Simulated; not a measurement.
# What PBE and r²SCAN cost for Al3Cl

The system is a crystal of composition Al3Cl. A run at the r²SCAN level (4 atoms, 14×14×14 k mesh) took 20 s, on 1 thread of an AMD EPYC 9R45 (Zen 5). Every run below took under a minute.

Cell: 4 atoms, space group Immm, edges of 6.381 Å, angles of 153.9°, 136.1° and 51.8°, 19.73 Å³ per atom. Single points with forces and stress, computed with an electronic-structure code. Settings: a 14×14×14 k mesh; no spin polarisation. Each one ran with 1 thread of an AMD EPYC 9R45 (Zen 5).
- PBE (plane waves to 420 eV with PAW; also bands on a path, DOS, Bader charges, populations and fields on a grid): 52 s; no gap, pressure 0.0 GPa, largest force 0.000 eV/Å
- r²SCAN (plane waves to 500 eV with PAW): 20 s; no gap, pressure −1.1 GPa, largest force 0.066 eV/Å

No cost ratio is given, since the runs differ in settings.

The r²SCAN run was launched with `dft run input.yaml --threads 1 --pin off --max-ram 2560MiB --backend cpu --events-out ev --progress --plain --runs-dir out`.

Times are wall-clock times, each measured once on a shared host, where other jobs can slow it. The program was a development build of December 2026, and later builds may differ in speed. The results hold for the settings shown, and need not be converged.
